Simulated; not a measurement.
# Timings for C3H3F3: PBE, CCSD(T) and more

C3H3F3 has 9 atoms, and is taken here with a charge of +1 and with spin multiplicity 2. A run at the CCSD(T)/def2-SVP level (99 basis functions) needed 5.6 min, on 1 thread of an Arm Neoverse V1. Every run below took under ten minutes.

Neighbour distances: C–F 1.31 to 1.37 Å, C–C 1.32 to 1.49 Å, C–H 1.08 to 1.10 Å. Single points, run with an electronic-structure code. Settings: def2-SVP (99 functions); unrestricted. Each one ran with 1 thread of an Arm Neoverse V1.

| Method | Energy (hartree) | Correlation energy (hartree) | Wall time | Notes |
| --- | --- | --- | --- | --- |
| PBE | −414.51430 | – | 14 s |  |
| revPBE | −414.81250 | – | 15 s |  |
| r²SCAN | −414.73817 | – | 34 s |  |
| HF | −412.95305 | – | 5.4 s |  |
| B3LYP | −414.92798 | – | 18 s |  |
| CAM-B3LYP | −414.79237 | – | 22 s |  |
| PBE0 | −414.50947 | – | 19 s |  |
| B2PLYP | −414.57561 | – | 22 s | 6 frozen orbitals |
| MP2 | −413.86504 | −0.91199 | 6.0 s | 6 frozen orbitals |
| RPA@PBE | −414.29540 | −1.42739 | 32 s | 6 frozen orbitals |
| CCSD(T) | −413.92485 | −0.97180 | 5.6 min | 6 frozen orbitals |

No ratio to PBE is drawn for the higher levels, because of different settings or searches for a lower state. MP2 gives 94 % of the correlation energy of CCSD(T).

The CCSD(T) run was launched with `dft run input.yaml --threads 1 --pin off --max-ram 2610MiB --events-out events.jsonl --progress --plain --runs-dir runs`.

Each time is the wall time of a single run on a host shared with other jobs, which makes it rough. The times of the program are those of a development build of December 2026. Unless noted, its times include a search for a lower state from other starts. Results belong to these settings; their convergence is not shown here.
